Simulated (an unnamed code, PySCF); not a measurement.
# C3H10GeN2: results and run times by method

C3H10GeN2 (SMILES C=CN(C)[NH][GeH3]) has 16 atoms, and is taken here as neutral and with spin multiplicity 1. An NMR calculation at the PBE0/pcSseg-1 level (176 basis functions) finished in PySCF.

Neighbour distances include: Ge–N 1.82 Å, N–N 1.41 Å, C–N 1.38 to 1.45 Å, C–C 1.33 Å. Single points, run with the unnamed code. Hardware for each run: 4 threads of an Arm Neoverse V1.
- r²SCAN-D4 (def2-SVP, 152 functions; no search from other starts): 2.0 s; energy −2306.20207 hartree
- HF (STO-3G, 53 functions): 0.22 s; energy −2277.22122 hartree

No ratio is drawn from the two times, since the runs differ in settings.

Another geometry was used too. Neighbour distances include: Ge–N 1.82 Å, N–N 1.40 Å, C–N 1.38 to 1.45 Å, C–C 1.33 Å. NMR calculation with field gradients and fields on a grid, run with PySCF 2.14.0 (with in-house routines). Settings: pcSseg-1 (176 functions); density fitting; PBE0. Result: mean C shielding 92.2 ppm, mean H shielding 27.85 ppm, HOMO–LUMO gap 6.24 eV.

The r²SCAN-D4/def2-SVP run was launched with `dft run input.yaml --threads 4 --pin off --max-ram 7830MiB --events-out events.jsonl --progress --plain --runs-dir runs`.

Times are wall-clock times, each measured once on a host shared with other jobs, which makes it rough. The times of the unnamed code are those of a development build of December 2026. Unless noted, its times include a search for a lower state from other starts. Results belong to these settings; their convergence is not shown here.
